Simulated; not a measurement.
# What HF and r²SCAN cost for C5H9NO2

C5H9NO2 (SMILES C=C(OC)C(=O)NC) has 17 atoms, and is taken here as neutral and with spin multiplicity 1. A run at the r²SCAN-D4/def2-SVP level (157 basis functions) finished in 2.2 s, on 4 threads of an Arm Neoverse V1.

Neighbour distances include: C–O 1.22 to 1.41 Å, C–N 1.35 to 1.44 Å, C–C 1.33 to 1.50 Å, N–H 1.01 Å. Single points, run with an electronic-structure code. Hardware for each run: 4 threads of an Arm Neoverse V1.

| Method | Basis | Energy (hartree) | Wall time | Notes |
| --- | --- | --- | --- | --- |
| r²SCAN-D4 | def2-SVP (157 functions) | −400.61657 | 2.2 s | no search from other starts |
| HF | STO-3G (49 functions) | −393.63155 | 0.24 s |  |

No ratio is drawn from the two times, since the runs differ in settings.

The r²SCAN-D4/def2-SVP run was launched with `dft run input.yaml --threads 4 --pin off --max-ram 7830MiB --events-out events.jsonl --progress --plain --runs-dir runs`.

Each time is the wall time of a single run on a shared host, where other jobs can slow it. The program was a development build of December 2026, and later builds may differ in speed. Unless noted, its times include a search for a lower state from other starts. The results hold for the settings shown, and need not be converged.
